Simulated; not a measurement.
# How long does r²SCAN take for C2H5InO?

C2H5InO has 9 atoms, and is taken here as neutral and with spin multiplicity 1. A run at the r²SCAN-D4/def2-SVP level (93 basis functions) needed 1.8 s, on 2 threads of an Arm Neoverse V1. Every run below took under ten seconds.

Neighbour distances include: In–O 2.34 Å, In–C 2.34 Å, C–O 1.50 Å, C–C 1.53 Å. Single points, computed with an electronic-structure code. Each run used 2 threads of an Arm Neoverse V1.
- r²SCAN-D4 (def2-SVP, 93 functions; no search from other starts; core potential): 1.8 s; energy −344.41286 hartree
- HF (STO-3G, 47 functions): 0.40 s; energy −5834.37493 hartree

No cost ratio is given, since the runs differ in settings.

The r²SCAN-D4/def2-SVP run was launched with `dft run input.yaml --threads 2 --pin off --max-ram 4350MiB --events-out events.jsonl --progress --plain --runs-dir runs`.

Each time is the wall time of a single run on a shared host, where other jobs can slow it. The program was a development build of December 2026, and later builds may differ in speed. Unless noted, its times include a search for a lower state from other starts. Results belong to these settings; their convergence is not shown here.
